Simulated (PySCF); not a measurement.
# How long does CAM-B3LYP take for C8H12O2?

C8H12O2 (SMILES COc1occc1C(C)C) has 22 atoms, and is taken here as neutral and with spin multiplicity 1. An NMR calculation at the CAM-B3LYP/6-31G* level (164 basis functions) needed 36 s in PySCF, on 1 thread of an Arm Neoverse V1. Every run below took under a minute.

Neighbour distances: C–O 1.35 to 1.41 Å, C–C 1.36 to 1.53 Å, C–H 1.07 to 1.10 Å. NMR calculations, run with PySCF 2.14.0 (with in-house routines). Settings: 6-31G* (164 functions); density fitting. Each run used 1 thread of an Arm Neoverse V1.

| Method | Mean C shielding (ppm) | Mean H shielding (ppm) | HOMO–LUMO gap (eV) | Wall time |
| --- | --- | --- | --- | --- |
| OLYP | 119.0 | 29.58 | 4.52 | 45 s |
| CAM-B3LYP | 118.9 | 29.51 | 8.96 | 36 s |

With matching settings and hardware, CAM-B3LYP took about 0.80 times as long as OLYP. A ratio under one can come from fewer iterations or a quieter host.

Each time is the wall time of a single run on a shared host, where other jobs can slow it. Results belong to these settings; their convergence is not shown here.
